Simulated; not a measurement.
# Zr7NbO16: results and run times by method

The system is a supercell of composition Zr7NbO16. A run at the HSE06 level (24 atoms, 1×1×1 shifted k mesh) needed 44 s, on one NVIDIA H100 GPU and 2 threads of an AMD EPYC 7R13 (Zen 3), building on an earlier run.

Cell: 24 atoms, edges of 7.358 Å, angles of 121°, 121° and 88.2°, 11.55 Å³ per atom. Single points with forces, run with an electronic-structure code. Settings: a 1×1×1 shifted k mesh; spin-polarised; total moment held. Hardware for each run: one NVIDIA H100 GPU and 2 threads of an AMD EPYC 7R13 (Zen 3).

| Method | Basis | Gap (eV) | Largest force (eV/Å) | Net moment (μB) | Wall time | Notes |
| --- | --- | --- | --- | --- | --- | --- |
| PBE | PAW (an earlier set), 550 eV | 0.52 | 0.007 | 1.00 | 11 s |  |
| r²SCAN | PAW (an earlier set), 500 eV | 0.93 | 0.048 | 1.00 | 14 s |  |
| HSE06 | PAW (an earlier set), 420 eV | 2.32 | 0.099 | 1.00 | 44 s | started from an earlier run; also populations, field gradients and analysis of states |

No ratio to PBE is drawn for r²SCAN or HSE06, since the runs differ in settings.

Each time is the wall time of a single run on a shared host, where other jobs can slow it. Other jobs may have used the GPU too. The times of the program are those of a development build of December 2026. With spin, its times can include a search for a lower state. Gaps lie between the cell's highest filled and lowest empty level on the k mesh. The 1×1×1 mesh is coarse, and a denser one would cost more. The results hold for the settings shown, and need not be converged.
